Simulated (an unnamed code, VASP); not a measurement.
Si3S: results and run times by method

The system is a crystal of composition Si3S. A relaxation of cell and atoms at the r²SCAN level (4 atoms, 4×4×4 k mesh) finished in 3.4 min in VASP, with 1 MPI rank on an AMD EPYC 7R43 (Zen 3).

Starting cell: 4 atoms, space group Fm-3m, edges of 4.349 Å, angles of 60°, 14.54 Å³ per atom. Relaxation of cell and atoms, computed with the unnamed code. Settings: plane waves to 420 eV with PAW; a 6×6×6 k mesh; no spin polarisation; PBE. Result: relaxed volume 15.00 Å³/atom, no gap.

Starting cell: 4 atoms, space group Fm-3m, edges of 4.735 Å, angles of 60°, 18.77 Å³ per atom. Relaxation of cell and atoms, computed with VASP 6.6.1. Settings: plane waves to 600 eV with PAW (S, Si); a 4×4×4 k mesh; no spin polarisation. r²SCAN took 3.4 min with 1 MPI rank on an AMD EPYC 7R43 (Zen 3). Result: relaxed volume 14.21 Å³/atom, no gap.

The time of r²SCAN includes a first step with PBE, which took 16 s.

Each step of the r²SCAN run was launched with:
    mpirun -np 1 vasp_std > vasp.out

Times are wall-clock times, each measured once on a host shared with other jobs, which makes it rough. The unnamed code was a development build of December 2026. The results hold for the settings shown, and need not be converged.
